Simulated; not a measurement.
# How long does PBE0 take for C3H9BS?

C3H9BS (SMILES CC1(C)[BH2-][SH+]1) has 14 atoms, and is taken here as neutral and with spin multiplicity 3, which need not be its ground state. A run at the PBE0/def2-SVPD level (179 basis functions) finished in 11 s, on 2 threads of an Intel Xeon 6975P-C (Granite Rapids). Every run below took under a minute.

Neighbour distances include: C–S 1.93 Å, B–S 2.08 Å, C–C 1.51 Å, B–C 1.57 Å. Single point, computed with an electronic-structure code. Settings: def2-SVPD (179 functions); unrestricted. PBE0 took 11 s on 2 threads of an Intel Xeon 6975P-C (Granite Rapids). Result: energy −542.03150 hartree.

Another geometry was used too. Neighbour distances include: C–S 1.89 Å, B–S 2.01 Å, C–C 1.51 Å, B–C 1.57 Å. Single point, run with an electronic-structure code. Settings: def2-SVP (119 functions); unrestricted; no search from other starts. r²SCAN-D4 took 2.5 s on 2 threads of an Intel Xeon 6975P-C (Granite Rapids). Result: energy −542.21312 hartree.

The PBE0/def2-SVPD run was launched with `dft run input.yaml --threads 2 --pin off --max-ram 5220MiB --events-out events.jsonl --progress --plain --runs-dir runs`.

Times are wall-clock times, each measured once on a host shared with other jobs, which makes it rough. The times of the program are those of a development build of December 2026. Unless noted, its times include a search for a lower state from other starts. Results belong to these settings; their convergence is not shown here.
